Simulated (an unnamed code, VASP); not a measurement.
# How long does HSE06 take for GaBi?

The system is a crystal of composition GaBi. A run at the HSE06 level (2 atoms, 6×6×6 k mesh) took 28 min in VASP, with 4 MPI ranks on an Intel Xeon Platinum 8375C (Ice Lake).

Cell: 2 atoms, space group Pm-3m, edges of 3.704 Å, angles of 90°, 25.41 Å³ per atom. Single points, computed with VASP 6.6.1. Settings: no spin polarisation.
- r²SCAN (plane waves to 520 eV with PAW (Bi_d, Ga_d); 8×8×8 mesh): 75 s with 1 MPI rank on an Intel Xeon Platinum 8488C (Sapphire Rapids); no gap, pressure 0.2 GPa
- HSE06 (plane waves to 400 eV with PAW (Bi_d, Ga_d); 6×6×6 mesh): 28 min with 4 MPI ranks on an Intel Xeon Platinum 8375C (Ice Lake); no gap, pressure −0.4 GPa

No cost ratio is given, since the runs differ in hardware and settings. The times of r²SCAN and HSE06 include a first step with PBE, which took 13 s and 6.0 s.

The cell is the same as above. Single points, run with the unnamed code. Settings: a 6×6×6 k mesh; no spin polarisation. Hardware for each run: 4 threads of an Arm Neoverse V2.
- PBE (plane waves to 420 eV with PAW; also forces, stress and fields on a grid): no gap, pressure 1.1 GPa
- r²SCAN (plane waves to 500 eV with PAW; also optical spectra): no gap

Starting cell: 2 atoms, space group Pm-3m, edges of 4.411 Å, angles of 90°, 42.90 Å³ per atom. Relaxation of cell and atoms, computed with the unnamed code. Settings: plane waves to 500 eV with PAW; a 4×4×4 k mesh; no spin polarisation. r²SCAN result: relaxed volume 25.39 Å³/atom, no gap.

Each step of the HSE06 run was launched with `mpirun -np 4 vasp_std > vasp.out`.

Each time is the wall time of a single run on a host shared with other jobs, which makes it rough. Results belong to these settings; their convergence is not shown here.
